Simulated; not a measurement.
# Al2H5S: results and run times by method

Al2H5S has 8 atoms, and is taken here with a charge of +1 and with spin multiplicity 1. A run at the CCSD(T)/def2-TZVPP level (196 basis functions) needed 16 s, on 2 threads of an Intel Xeon 6975P-C (Granite Rapids). Every run below took under a minute.

Neighbour distances: Al–S 2.47 Å, Al–Al 2.64 Å, S–H 1.35 Å, Al–H 1.57 to 1.58 Å. Single points, computed with an electronic-structure code. Settings: def2-TZVPP (196 functions). Hardware for each run: 2 threads of an Intel Xeon 6975P-C (Granite Rapids).
- PBE-D4: 1.2 s; energy −885.35381 hartree
- r²SCAN-D4: 2.3 s; energy −885.71729 hartree
- B3LYP-D4: 2.0 s; energy −885.88385 hartree
- PBE0-D4: 1.8 s; energy −885.43655 hartree, HOMO–LUMO gap 4.58 eV
- ωB97M-V: 4.1 s; energy −885.73078 hartree
- CCSD(T) (15 frozen orbitals): 16 s; energy −884.45527 hartree, correlation energy −0.39564 hartree

At the same numerical settings on the same kind of machine, r²SCAN-D4 took about 1.8 times as long as PBE-D4, ωB97M-V about 3.3 times and CCSD(T) about 12 times.

The CCSD(T) run was launched with `dft run in.yaml --threads 2 --pin off --events-out ev --progress --plain --max-ram 4352MiB`.

Times are wall-clock times, each measured once on a shared host, where other jobs can slow it. The times of the program are those of a development build of December 2026. Unless noted, its times include a search for a lower state from other starts. The results hold for the settings shown, and need not be converged.
